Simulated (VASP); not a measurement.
# What PBE and r²SCAN cost for SrMgO3

The system is a crystal of composition SrMgO3. A run at the r²SCAN level (5 atoms, 10×10×10 k mesh) took 2.2 min in VASP, with 1 MPI rank on an Intel Xeon 6975P-C (Granite Rapids).

Cell: 5 atoms, space group Pm-3m, edges of 4.026 Å, angles of 90°, 13.05 Å³ per atom. Single points, computed with VASP 6.6.1. Settings: no spin polarisation.

| Method | Basis | k mesh | Gap (eV) | Pressure (GPa) | Wall time | Hardware | Notes |
| --- | --- | --- | --- | --- | --- | --- | --- |
| PBE | PAW (Mg, O, Sr_sv), 600 eV | 10×10×10 | none | −1.1 | 25 s | 1 MPI rank, Intel Xeon 6975P-C (Granite Rapids) | also fields on a grid |
| PBEsol | PAW (Mg, O, Sr_sv), 600 eV | 5×5×5 | none | −5.3 | 14 s | 1 MPI rank, Intel Xeon Platinum 8259CL (Cascade Lake) |  |
| r²SCAN | PAW (Mg, O, Sr_sv), 660 eV | 10×10×10 | none | −4.8 | 2.2 min | 1 MPI rank, Intel Xeon 6975P-C (Granite Rapids) | also fields on a grid |

No ratio to PBE is drawn for r²SCAN, since the runs differ in settings. The time of r²SCAN includes a first step with PBE, which took 35 s.

Each step of the r²SCAN run was launched with `mpirun -np 1 vasp_std > vasp.out`.

Each time is the wall time of a single run on a host shared with other jobs, which makes it rough. The results hold for the settings shown, and need not be converged.
